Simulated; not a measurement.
Timings for C2HAlF: r²SCAN and PBE0

C2HAlF (SMILES [F][AlH-]1[C][C]1) has 5 atoms, and is taken here with a charge of −1 and with spin multiplicity 3, which need not be its ground state. A run at the PBE0/def2-TZVPD level (166 basis functions) finished in 14 s, on 1 thread of an Arm Neoverse V1. Every run below took under a minute.

Neighbour distances: Al–F 1.72 Å, Al–C 1.97 Å, C–C 1.27 Å, Al–H 1.61 Å. Single point, run with an electronic-structure code. Settings: def2-TZVPD (166 functions); unrestricted. PBE0 took 14 s on 1 thread of an Arm Neoverse V1. Result: energy −418.77917 hartree.

Another geometry was used too. Neighbour distances: Al–F 1.72 Å, Al–C 1.96 Å, C–C 1.31 Å, Al–H 1.61 Å. Single point, computed with an electronic-structure code. Settings: def2-SVPD (95 functions); unrestricted; no search from other starts. r²SCAN-D4 took 6.3 s on 1 thread of an Arm Neoverse V1. Result: energy −418.69496 hartree.

The PBE0/def2-TZVPD run was launched with:
    dft run input.yaml --threads 1 --pin off --max-ram 2610MiB --events-out events.jsonl --progress --plain --runs-dir runs

Times are wall-clock times, each measured once on a shared host, where other jobs can slow it. The program was a development build of December 2026, and later builds may differ in speed. Unless noted, its times include a search for a lower state from other starts. The results hold for the settings shown, and need not be converged.
